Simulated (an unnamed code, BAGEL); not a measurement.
# Timings for GaH2S2F: HF and PBE0

GaH2S2F has 6 atoms, and is taken here with a charge of +1 and with spin multiplicity 2. A run at the PBE0/def2-TZVPD level (204 basis functions) needed 13 s in the unnamed code, on 2 threads of an Arm Neoverse V2.

Neighbour distances: Ga–S 2.18 to 2.19 Å, Ga–F 1.75 Å, S–H 1.35 Å. Single point, computed with the unnamed code. Settings: def2-TZVPD (204 functions); unrestricted. PBE0 took 13 s on 2 threads of an Arm Neoverse V2. Result: energy −2821.48997 hartree.

Another geometry was used too. Neighbour distances: Ga–S 2.23 to 2.24 Å, Ga–F 1.77 Å, S–H 1.33 Å. Single point, run with BAGEL 1.2.2. Settings: 6-31G* (86 functions); unrestricted; density fitting with qzvpp-jkfit. HF took 13 s on 1 thread of an Intel Xeon at 2.6 GHz (Ice Lake). Result: energy −2818.34441 hartree.

The PBE0/def2-TZVPD run was launched with `dft run input.yaml --threads 2 --pin off --max-ram 5220MiB --events-out events.jsonl --progress --plain --runs-dir runs`.

Times are wall-clock times, each measured once on a shared host, where other jobs can slow it. The unnamed code was a development build of December 2026, and later builds may differ in speed. Unless noted, its times include a search for a lower state from other starts. The results hold for the settings shown, and need not be converged.
